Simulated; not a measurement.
# The cost of calculations on BH4O

BH4O has 6 atoms, and is taken here as neutral and with spin multiplicity 2. A run at the CCSDT(Q)/cc-pVDZ level (48 basis functions) took 51 s, on 1 thread of an Arm Neoverse V2.

Neighbour distances: O–H 0.96 Å, B–H 1.19 Å. No bond of normal length joins H2O and BH2, which come within 1.79 Å. The geometry need not be a minimum. Single points, computed with an electronic-structure code. Each one ran with 1 thread of an Arm Neoverse V2.

| Method | Basis | Energy (hartree) | Correlation energy (hartree) | Wall time | Notes |
| --- | --- | --- | --- | --- | --- |
| PBE | cc-pVDZ (48 functions) | −102.21074 | – | 1.5 s | unrestricted |
| B97M-V | cc-pVDZ (48 functions) | −102.32857 | – | 5.5 s | unrestricted |
| r²SCAN | cc-pVDZ (48 functions) | −102.29023 | – | 2.2 s | unrestricted |
| HF | cc-pVDZ (48 functions) | −101.76745 | – | 0.30 s | unrestricted |
| B3LYP | cc-pVDZ (48 functions) | −102.35647 | – | 1.1 s | unrestricted |
| PBE0 | cc-pVDZ (48 functions) | −102.22593 | – | 1.2 s | unrestricted |
| ωB97M-V | cc-pVDZ (48 functions) | −102.28790 | – | 4.7 s | unrestricted |
| B2PLYP | cc-pVDZ (48 functions) | −102.24446 | – | 1.6 s | 2 frozen orbitals; unrestricted |
| MP2 | STO-3G (14 functions) | −100.42398 | −0.06093 | 0.12 s | 2 frozen orbitals; unrestricted; no search from other starts; also forces |
| RPA@PBE | cc-pVDZ (48 functions) | −102.22547 | −0.47381 | 3.4 s | 2 frozen orbitals; unrestricted |
| SC-NEVPT2(3,3) | cc-pVDZ (48 functions) | −102.04214 | – | 0.66 s | frozen core; restricted open-shell |
| CCSD(T) | cc-pVDZ (48 functions) | −102.07625 | −0.30879 | 2.2 s | 2 frozen orbitals; unrestricted |
| CCSDT(Q) | cc-pVDZ (48 functions) | −102.07740 | −0.30994 | 51 s | 2 frozen orbitals; unrestricted |

No ratio to PBE/cc-pVDZ is drawn for the higher levels, because of different settings or searches for a lower state. CCSDT(Q)/cc-pVDZ lies 1.15 millihartree below CCSD(T)/cc-pVDZ.

The CCSDT(Q)/cc-pVDZ run was launched with `dft run in.yaml --threads 1 --pin off --events-out ev --progress --plain --max-ram 2393MiB`.

Times are wall-clock times, each measured once on a host shared with other jobs, which makes it rough. The program was a development build of December 2026, and later builds may differ in speed. Unless noted, its times include a search for a lower state from other starts. Results belong to these settings; their convergence is not shown here.
